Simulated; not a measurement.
# How long does CCSD(T) take for BeCl2?

BeCl2 has 3 atoms, and is taken here with a charge of −1 and with spin multiplicity 2. A run at the CCSD(T)/def2-TZVPPD level (124 basis functions) took 4.8 s, on 4 threads of an Arm Neoverse V1, building on an earlier run. Every run below took under ten seconds.

Neighbour distances: Be–Cl 1.94 Å. Single points, computed with an electronic-structure code. Settings: unrestricted; no search from other starts; started from an earlier run. Each one ran with 4 threads of an Arm Neoverse V1.

| Method | Basis | Energy (hartree) | Correlation energy (hartree) | Wall time | Notes |
| --- | --- | --- | --- | --- | --- |
| PBE-D4 | def2-TZVPD (114 functions) | −934.92495 | – | 1.1 s | also forces |
| B97M-V | def2-TZVPD (114 functions) | −935.11121 | – | 3.3 s |  |
| r²SCAN-D4 | def2-TZVPD (114 functions) | −935.26349 | – | 2.5 s |  |
| HF | def2-TZVPD (114 functions) | −933.81668 | – | 0.55 s |  |
| r²SCAN0-D4 | def2-TZVPD (114 functions) | −935.25782 | – | 2.8 s |  |
| ωB97M-V | def2-TZVPD (114 functions) | −935.27551 | – | 3.6 s |  |
| ωB97X-V | def2-TZVPD (114 functions) | −935.18653 | – | 3.2 s |  |
| MP2 | def2-TZVPD (114 functions) | −934.26112 | −0.44444 | 0.60 s | 10 frozen orbitals |
| RPA@PBE | def2-TZVPD (114 functions) | −934.54304 | −0.75453 | 1.4 s | 10 frozen orbitals |
| CCSD(T) | def2-TZVPPD (124 functions) | −934.32403 | −0.50731 | 4.8 s | 10 frozen orbitals |

No ratio to PBE-D4/def2-TZVPD is drawn for the higher levels, since the runs differ in settings. The highest filled level lies above zero in at least one run, where the extra charge is then held only by the finite basis.

The CCSD(T)/def2-TZVPPD run was launched with `dft run in.yaml --threads 4 --pin off --events-out ev --progress --plain --max-ram 3916MiB`.

Times are wall-clock times, each measured once on a shared host, where other jobs can slow it. The program was a development build of December 2026, and later builds may differ in speed. The results hold for the settings shown, and need not be converged.
